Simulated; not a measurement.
# NbN3H6S at 2 levels of theory: results, times and hardware

NbN3H6S has 11 atoms, and is taken here as neutral and with spin multiplicity 1. A run at the r²SCAN-D4/def2-SVP level (121 basis functions) needed 3.3 s, on 2 threads of an Arm Neoverse V1. Every run below took under ten seconds.

Neighbour distances: Nb–S 3.30 Å, Nb–N 1.78 to 1.97 Å, S–H 1.33 Å, N–H 1.02 Å. Single points, run with an electronic-structure code. Hardware for each run: 2 threads of an Arm Neoverse V1.
- r²SCAN-D4 (def2-SVP, 121 functions; no search from other starts; core potential): 3.3 s; energy −622.72511 hartree, HOMO–LUMO gap 2.68 eV
- HF (STO-3G, 57 functions): 0.88 s; energy −4273.87812 hartree

No cost ratio is given, since the runs differ in settings.

The r²SCAN-D4/def2-SVP run was launched with `dft run input.yaml --threads 2 --pin off --max-ram 5220MiB --events-out events.jsonl --progress --plain --runs-dir runs`.

Each time is the wall time of a single run on a shared host, where other jobs can slow it. The program was a development build of December 2026, and later builds may differ in speed. Unless noted, its times include a search for a lower state from other starts. Results belong to these settings; their convergence is not shown here.
